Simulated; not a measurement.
Timings for KCd4As3: PBE and r²SCAN

The system is a crystal of composition KCd4As3. A run at the r²SCAN level (8 atoms, 6×6×6 k mesh) needed 37 s, on 2 threads of an Arm Neoverse V2. Every run below took under five minutes.

Cell: 8 atoms, space group R-3m, edges of 12.328 Å, angles of 21°, 26.41 Å³ per atom. Single points with forces, stress and bands on a path, run with an electronic-structure code. Settings: a 6×6×6 k mesh; no spin polarisation. Each run used 2 threads of an Arm Neoverse V2.

Method  Basis        Gap (eV)  Pressure (GPa)  Largest force (eV/Å)  Wall time
PBE     PAW, 420 eV  none      1.5             0.187                 17 s
r²SCAN  PAW, 500 eV  none      0.0             0.001                 37 s

No cost ratio is given, since the runs differ in settings.

Starting cell: 8 atoms, space group R-3m, edges of 12.245 Å, angles of 21°, 25.91 Å³ per atom. Relaxation of cell and atoms, computed with an electronic-structure code. Settings: plane waves to 500 eV with PAW (an earlier set); a 6×6×6 k mesh; no spin polarisation. r²SCAN took 2.7 min on 2 threads of an Arm Neoverse V2. Result: relaxed volume 26.40 Å³/atom, no gap.

The r²SCAN (single point) run was launched with:
    dft run input.yaml --threads 2 --pin off --max-ram 3686MiB --backend cpu --events-out ev --progress --plain --runs-dir out

Each time is the wall time of a single run on a host shared with other jobs, which makes it rough. The program was a development build of December 2026, and later builds may differ in speed. Results belong to these settings; their convergence is not shown here.
